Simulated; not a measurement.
# Hf31ZnO64 at 2 levels of theory: results, times and hardware

The system is a supercell of composition Hf31ZnO64. A run at the HSE06 level (96 atoms, 1×1×1 shifted k mesh) took 5.0 min, on one NVIDIA GB300 GPU and 8 threads of an Arm Neoverse V2.

Cell: 96 atoms, edges of 10.192, 10.353 and 10.541 Å, angles of 90°, 99.6° and 90°, 11.42 Å³ per atom. Single points with forces, populations and analysis of states, run with an electronic-structure code. Settings: a 1×1×1 shifted k mesh; spin-polarised; symmetry off. Each one ran with one NVIDIA GB300 GPU and 8 threads of an Arm Neoverse V2.
- r²SCAN (plane waves to 500 eV with PAW): 18 s; gap 0.05 eV, largest force 0.340 eV/Å, net moment 2.00 μB
- HSE06 (plane waves to 420 eV with PAW): 5.0 min; gap 0.23 eV, largest force 1.916 eV/Å, net moment 2.00 μB

No cost ratio is given, since the runs differ in settings. At one k point in this cell, the results of HSE06 may be off.

The HSE06 run was launched with `dft run in.yaml --threads 8 --pin off --max-ram 118750MiB --runs-dir r --events-out ev --progress --plain --backend cuda --devices 0,`.

Each time is the wall time of a single run on a shared host, where other jobs can slow it. Other jobs may have used the GPU too. The program was a development build of December 2026, and later builds may differ in speed. With spin, its times can include a search for a lower state. Gaps lie between the cell's highest filled and lowest empty level on the k mesh. Results belong to these settings; their convergence is not shown here.
